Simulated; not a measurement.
# SrPd2B3: results and run times by method

The system is a crystal of composition SrPd2B3. A run at the r²SCAN level (6 atoms, 8×10×6 k mesh) needed 82 s, on 1 thread of an Arm Neoverse V2. Every run below took under five minutes.

Cell: 6 atoms, space group Pm, edges of 4.853, 3.045 and 5.538 Å, angles of 90°, 101.3° and 90°, 13.37 Å³ per atom. Single points with forces and stress, run with an electronic-structure code. Settings: an 8×10×6 k mesh; no spin polarisation. Hardware for each run: 1 thread of an Arm Neoverse V2.

| Method | Basis | Gap (eV) | Pressure (GPa) | Largest force (eV/Å) | Wall time | Notes |
| --- | --- | --- | --- | --- | --- | --- |
| PBE | PAW, 420 eV | none | 0.0 | 0.007 | 3.3 min | also bands on a path, DOS, Bader charges, populations and fields on a grid |
| r²SCAN | PAW, 500 eV | none | −1.7 | 0.144 | 82 s |  |

No ratio is drawn from the two times, since the runs differ in settings.

The r²SCAN run was launched with `dft run input.yaml --threads 1 --pin off --max-ram 2560MiB --backend cpu --events-out ev --progress --plain --runs-dir out`.

Each time is the wall time of a single run on a shared host, where other jobs can slow it. The program was a development build of December 2026, and later builds may differ in speed. The results hold for the settings shown, and need not be converged.
